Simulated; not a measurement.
# The cost of calculations on K3Br3

K3Br3 has 6 atoms, and is taken here with a charge of −1 and with spin multiplicity 2. A run at the RPA@PBE/def2-TZVPD level (279 basis functions) took 31 s, on 4 threads of an Arm Neoverse V2, building on an earlier run. Every run below took under a minute.

Neighbour distances: K–Br 3.14 to 3.23 Å, K–K 4.13 to 4.49 Å. Single points, run with an electronic-structure code. Settings: def2-TZVPD (279 functions); unrestricted; no search from other starts; started from an earlier run. Each one ran with 4 threads of an Arm Neoverse V2.

| Method | Energy (hartree) | Correlation energy (hartree) | Wall time | Notes |
| --- | --- | --- | --- | --- |
| PBE-D4 | −9520.80798 | – | 17 s | also forces |
| r²SCAN-D4 | −9522.47727 | – | 43 s |  |
| HF | −9515.10783 | – | 29 s |  |
| B3LYP-D4 | −9522.76647 | – | 27 s |  |
| PBE0-D4 | −9521.22599 | – | 31 s |  |
| MP2 | −9516.44821 | −1.34037 | 37 s | 42 frozen orbitals |
| RPA@PBE | −9517.06214 | −2.01430 | 31 s | 42 frozen orbitals |

No ratio to PBE-D4 is drawn for the higher levels, since the runs differ in settings. The highest filled level lies above zero in at least one run, where the extra charge is then held only by the finite basis.

The RPA@PBE run was launched with `dft run in.yaml --threads 4 --pin off --events-out ev --progress --plain --max-ram 4787MiB`.

Each time is the wall time of a single run on a shared host, where other jobs can slow it. The program was a development build of December 2026, and later builds may differ in speed. The results hold for the settings shown, and need not be converged.
